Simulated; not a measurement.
# What HF and r²SCAN cost for SnSiH2

SnSiH2 (SMILES [Si]=[SnH2]) has 4 atoms, and is taken here as neutral and with spin multiplicity 1. A run at the r²SCAN-D4/def2-SVP level (54 basis functions) needed 0.62 s, on 1 thread of an Intel Xeon 6975P-C (Granite Rapids).

Neighbour distances: Sn–Si 2.50 Å, Sn–H 1.95 to 2.00 Å. Single points, computed with an electronic-structure code. Each one ran with 1 thread of an Intel Xeon 6975P-C (Granite Rapids).

| Method | Basis | Energy (hartree) | HOMO–LUMO gap (eV) | Wall time | Notes |
| --- | --- | --- | --- | --- | --- |
| r²SCAN-D4 | def2-SVP (54 functions) | −504.81325 | 1.06 | 0.62 s | no search from other starts; core potential |
| HF | STO-3G (38 functions) | −6249.81996 | – | 0.28 s |  |

No cost ratio is given, since the runs differ in settings.

The r²SCAN-D4/def2-SVP run was launched with `dft run input.yaml --threads 1 --pin off --max-ram 2610MiB --events-out events.jsonl --progress --plain --runs-dir runs`.

Times are wall-clock times, each measured once on a shared host, where other jobs can slow it. The program was a development build of December 2026, and later builds may differ in speed. Unless noted, its times include a search for a lower state from other starts. The results hold for the settings shown, and need not be converged.
